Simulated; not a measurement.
# The cost of calculations on C3H6BCl

C3H6BCl has 11 atoms, and is taken here as neutral and with spin multiplicity 1. A run at the CCSD(T)/def2-TZVPP level (250 basis functions) took 1.8 min, on 4 threads of an Arm Neoverse V1.

Neighbour distances include: C–Cl 1.73 Å, C–C 1.41 Å, B–C 1.75 to 1.77 Å, C–H 1.08 Å. Single points, computed with an electronic-structure code. Each run used 4 threads of an Arm Neoverse V1.

| Method | Basis | Energy (hartree) | Correlation energy (hartree) | HOMO–LUMO gap (eV) | Dipole (D) | Wall time | Notes |
| --- | --- | --- | --- | --- | --- | --- | --- |
| PBE-D4 | def2-TZVPP (250 functions) | −602.61324 | – | 5.07 | 1.63 | 2.5 s | also forces |
| r²SCAN-D4 | def2-TZVPP (250 functions) | −602.87812 | – | 5.48 | 1.68 | 4.6 s | also forces |
| PBE0-D4 | def2-TZVPP (250 functions) | −602.67115 | – | 7.13 | – | 2.8 s |  |
| ωB97M-V | def2-TZVPP (250 functions) | −602.89646 | – | 11.30 | 1.71 | 11 s | also forces |
| ωB97X-V | def2-TZVPP (250 functions) | −602.88704 | – | 11.56 | – | 7.5 s |  |
| B2PLYP | def2-TZVPP (250 functions) | −602.72271 | – | – | – | 4.9 s | 9 frozen orbitals |
| MP2 | def2-QZVPP (478 functions) | −602.16479 | −0.87191 | – | – | 21 s | 9 frozen orbitals |
| CCSD(T) | def2-TZVPP (250 functions) | −602.17127 | −0.89754 | – | – | 1.8 min | 9 frozen orbitals |

With matching settings and hardware, r²SCAN-D4/def2-TZVPP took about 1.8 times as long as PBE-D4/def2-TZVPP, and ωB97M-V/def2-TZVPP about 4.2 times. No ratio to PBE-D4/def2-TZVPP is drawn for the other higher levels, since the runs differ in settings.

The CCSD(T)/def2-TZVPP run was launched with `dft run in.yaml --threads 4 --pin off --events-out ev --progress --plain --max-ram 10444MiB`.

Times are wall-clock times, each measured once on a host shared with other jobs, which makes it rough. The program was a development build of December 2026, and later builds may differ in speed. Unless noted, its times include a search for a lower state from other starts. The results hold for the settings shown, and need not be converged.
